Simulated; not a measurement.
# What PBE and PBE0 cost for Zn4H14Se4

Zn4H14Se4 has 22 atoms, and is taken here as neutral and with spin multiplicity 1. A run at the PBE0-D4/def2-TZVP level (468 basis functions) needed 7.0 s, on one NVIDIA H100 GPU and 2 threads of an AMD EPYC 7R13 (Zen 3), building on an earlier run.

Neighbour distances: Zn–Se 2.58 to 2.60 Å, Se–H 1.47 to 1.48 Å, Zn–H 1.55 to 1.59 Å. No bond of normal length joins Zn3H7Se and ZnH7Se3, which come within 2.62 Å. Single points, computed with an electronic-structure code. Settings: def2-TZVP (468 functions); no search from other starts; density fitting; started from an earlier run. Hardware for each run: one NVIDIA H100 GPU and 2 threads of an AMD EPYC 7R13 (Zen 3).
- PBE-D4: 6.0 s; energy −16729.64757 hartree, HOMO–LUMO gap 4.19 eV
- r²SCAN-D4 (also forces): 7.5 s; energy −16732.06950 hartree, HOMO–LUMO gap 4.68 eV, dipole 6.12 D
- PBE0-D4 (also forces): 7.0 s; energy −16730.03747 hartree, HOMO–LUMO gap 6.03 eV, dipole 6.23 D

No ratio to PBE-D4 is drawn for r²SCAN-D4 or PBE0-D4, since the runs differ in settings.

The PBE0-D4 run was launched with `dft run in.yaml --threads 2 --pin off --events-out ev --progress --plain --max-ram 32768MiB --backend cuda --devices 0, --max-vram 18GiB`.

Each time is the wall time of a single run on a shared host, where other jobs can slow it. Other jobs may have used the GPU too. The program was a development build of December 2026, and later builds may differ in speed. Results belong to these settings; their convergence is not shown here.
